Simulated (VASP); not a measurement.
# Timings for NaB2SnO6: LDA and r²SCAN

The system is a crystal of composition NaB2SnO6. A run at the r²SCAN level (10 atoms, 5×5×5 k mesh) needed 5.8 min in VASP, with 1 MPI rank on an Intel Xeon. Every run below took under ten minutes.

Cell: 10 atoms, space group R-3, edges of 4.736, 4.736 and 5.897 Å, angles of 66.3°, 90° and 60°, 10.15 Å³ per atom. Single points with forces and stress, run with VASP 6.6.1. Settings: a 5×5×5 k mesh. Each run used 1 MPI rank on an Intel Xeon.

| Method | Basis | Gap (eV) | Pressure (GPa) | Largest force (eV/Å) | Net moment (μB) | Wall time | Notes |
| --- | --- | --- | --- | --- | --- | --- | --- |
| LDA | PAW (B, Na_pv, O, Sn_d), 600 eV | none | 10.8 | 0.766 | 1.00 | 2.9 min | spin-polarised; also populations |
| r²SCAN | PAW (B, Na_pv, O, Sn_d), 660 eV | none | 15.1 | 0.873 | – | 5.8 min | no spin polarisation |

No ratio is drawn from the two times, since the runs differ in settings. The forces show that the atoms are well away from equilibrium. The time of r²SCAN includes a first step with PBE, which took 88 s.

Each step of the r²SCAN run was launched with `mpirun -np 1 vasp_std > vasp.out`.

Each time is the wall time of a single run on a host shared with other jobs, which makes it rough. Results belong to these settings; their convergence is not shown here.
